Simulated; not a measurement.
Timings for C5H7NOSi: r²SCAN, CCSD(T) and more

C5H7NOSi (SMILES N[SiH]1C=CC(C=O)=C1) has 15 atoms, and is taken here as neutral and with spin multiplicity 1. A run at the CCSD(T)/def2-SVP level (151 basis functions) took 76 s, on 2 threads of an Arm Neoverse V2. Every run below took under five minutes.

Neighbour distances include: Si–N 1.74 Å, Si–C 1.88 to 1.91 Å, C–O 1.22 Å, C–C 1.36 to 1.49 Å. Single points, run with an electronic-structure code. Each run used 2 threads of an Arm Neoverse V2.

Method   Basis                       Energy (hartree)  Correlation energy (hartree)  Wall time  Notes
MP2      def2-TZVPP (357 functions)  −613.12761        −1.33808                      27 s       12 frozen orbitals
CCSD(T)  def2-SVP (151 functions)    −612.50110        −1.18813                      76 s       12 frozen orbitals

No cost ratio is given, since the runs differ in settings.

Another geometry was used too. Neighbour distances include: Si–N 1.72 Å, Si–C 1.89 to 1.90 Å, C–O 1.21 Å, C–C 1.33 to 1.47 Å. Single point, computed with an electronic-structure code. Settings: def2-SVP (151 functions); no search from other starts. r²SCAN-D4 took 4.5 s on 2 threads of an Arm Neoverse V2. Result: energy −613.65231 hartree, HOMO–LUMO gap 2.69 eV.

The CCSD(T)/def2-SVP run was launched with:
    dft run input.yaml --threads 2 --pin off --max-ram 5220MiB --events-out events.jsonl --progress --plain --runs-dir runs

Each time is the wall time of a single run on a shared host, where other jobs can slow it. The times of the program are those of a development build of December 2026. Unless noted, its times include a search for a lower state from other starts. The results hold for the settings shown, and need not be converged.
